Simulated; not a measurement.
# Timings for C3H7BO: PBE, CCSD(T) and more

C3H7BO (SMILES BCC(C)=O) has 12 atoms, and is taken here as neutral and with spin multiplicity 1. A run at the CCSD(T)/def2-SVP level (105 basis functions) finished in 65 s, on 1 thread of an Arm Neoverse V2.

Neighbour distances include: C–O 1.21 Å, C–C 1.50 to 1.51 Å, B–C 1.56 Å, C–H 1.09 to 1.11 Å. Single points, computed with an electronic-structure code. Settings: def2-SVP (105 functions). Each one ran with 1 thread of an Arm Neoverse V2.

| Method | Energy (hartree) | Correlation energy (hartree) | HOMO–LUMO gap (eV) | Wall time | Notes |
| --- | --- | --- | --- | --- | --- |
| PBE | −218.12521 | – | 2.84 | 11 s |  |
| SVWN5 | −216.47245 | – | 2.71 | 7.8 s |  |
| r²SCAN | −218.28181 | – | 3.57 | 18 s |  |
| HF | −217.04643 | – | 13.25 | 4.8 s |  |
| B3LYP | −218.42345 | – | 4.98 | 11 s |  |
| BHLYP | −218.28984 | – | 8.13 | 14 s |  |
| PBE0 | −218.15430 | – | 5.48 | 12 s |  |
| MP2 | −217.72027 | −0.67384 | – | 5.7 s | 5 frozen orbitals |
| CCSD(T) | −217.79458 | −0.74815 | – | 65 s | 5 frozen orbitals |

With matching settings and hardware, r²SCAN took about 1.7 times as long as PBE, PBE0 about 1.1 times and MP2 about 0.54 times. A ratio under one can come from fewer iterations or a quieter host. No ratio to PBE is drawn for B3LYP, BHLYP or CCSD(T), because of different settings or possibly different loads on the hosts. MP2 gives 90 % of the correlation energy of CCSD(T).

The CCSD(T) run was launched with `dft run molecule.yaml --threads 1 --pin off --max-ram 2610MiB --events-out events.jsonl --progress --plain --runs-dir runs`.

Each time is the wall time of a single run on a host shared with other jobs, which makes it rough. The program was a development build of December 2026, and later builds may differ in speed. Unless noted, its times include a search for a lower state from other starts. Results belong to these settings; their convergence is not shown here.
